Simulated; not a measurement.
# What PBE and PBE0 cost for Mg6O5

Mg6O5 has 11 atoms, and is taken here as neutral and with spin multiplicity 3, which need not be its ground state. A run at the PBE0-D4/def2-TZVP level (347 basis functions) finished in 52 s, on 4 threads of an Arm Neoverse V2, building on an earlier run. Every run below took under five minutes.

Neighbour distances: Mg–Mg 2.71 to 3.27 Å, Mg–O 1.93 to 2.15 Å. Single points, computed with an electronic-structure code. Settings: unrestricted; no search from other starts. Each run used 4 threads of an Arm Neoverse V2.

| Method | Basis | Energy (hartree) | Wall time | Notes |
| --- | --- | --- | --- | --- |
| PBE-D4 | def2-TZVP (347 functions) | −1576.14248 | 16 s | started from an earlier run |
| r²SCAN-D4 | def2-TZVP (347 functions) | −1576.94646 | 42 s | started from an earlier run |
| HF | 6-31G (123 functions) | −1572.28071 | 2.4 s |  |
| B3LYP-D4 | 6-31G (123 functions) | −1577.04760 | 9.5 s |  |
| PBE0-D4 | def2-TZVP (347 functions) | −1576.22150 | 52 s | started from an earlier run |
| r²SCANh-D4 | def2-TZVP (347 functions) | −1576.90040 | 75 s | started from an earlier run |

At the same numerical settings on the same kind of machine, B3LYP-D4/6-31G took about 4.0 times as long as HF/6-31G. No ratio to HF/6-31G is drawn for PBE0-D4/def2-TZVP or r²SCANh-D4/def2-TZVP, since the runs differ in settings.

The PBE0-D4/def2-TZVP run was launched with `dft run in.yaml --threads 4 --pin off --events-out ev --progress --plain --max-ram 6963MiB`.

Each time is the wall time of a single run on a host shared with other jobs, which makes it rough. The times of the program are those of a development build of December 2026. The results hold for the settings shown, and need not be converged.
